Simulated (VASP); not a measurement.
# How long does HSE06 take for Pb3SnTe4?

The system is an interface cell of composition Pb3SnTe4. A run at the HSE06 level (8 atoms, 4×4×1 k mesh) took 19 min in VASP, with 4 MPI ranks on an Intel Xeon Platinum 8488C (Sapphire Rapids).

Cell: 8 atoms, edges of 4.444, 4.444 and 12.843 Å, angles of 90°. Single points with forces and stress, computed with VASP 6.6.1. Settings: no spin polarisation.

| Method | Basis | k mesh | Gap (eV) | Largest force (eV/Å) | Wall time | Hardware | Notes |
| --- | --- | --- | --- | --- | --- | --- | --- |
| PBEsol | PAW (Pb_d, Sn_d, Te), 400 eV | 6×6×2 | 0.12 | 0.015 | 2.3 min | 1 MPI rank, Intel Xeon |  |
| r²SCAN | PAW (Pb_d, Sn_d, Te), 440 eV | 4×4×1 | 0.33 | 0.044 | 2.9 min | 1 MPI rank, Intel Xeon |  |
| HSE06 | PAW (Pb_d, Sn_d, Te), 400 eV | 4×4×1 | 0.43 | 0.047 | 19 min | 4 MPI ranks, Intel Xeon Platinum 8488C (Sapphire Rapids) | also fields on a grid |

No ratio to PBEsol is drawn for r²SCAN or HSE06, since the runs differ in hardware or settings. The times of r²SCAN and HSE06 include a first step with PBE, which took 45 s and 18 s.

Each step of the HSE06 run was launched with `mpirun -np 4 vasp_std > vasp.out`.

Times are wall-clock times, each measured once on a shared host, where other jobs can slow it. Gaps lie between the cell's highest filled and lowest empty level on the k mesh. The results hold for the settings shown, and need not be converged.
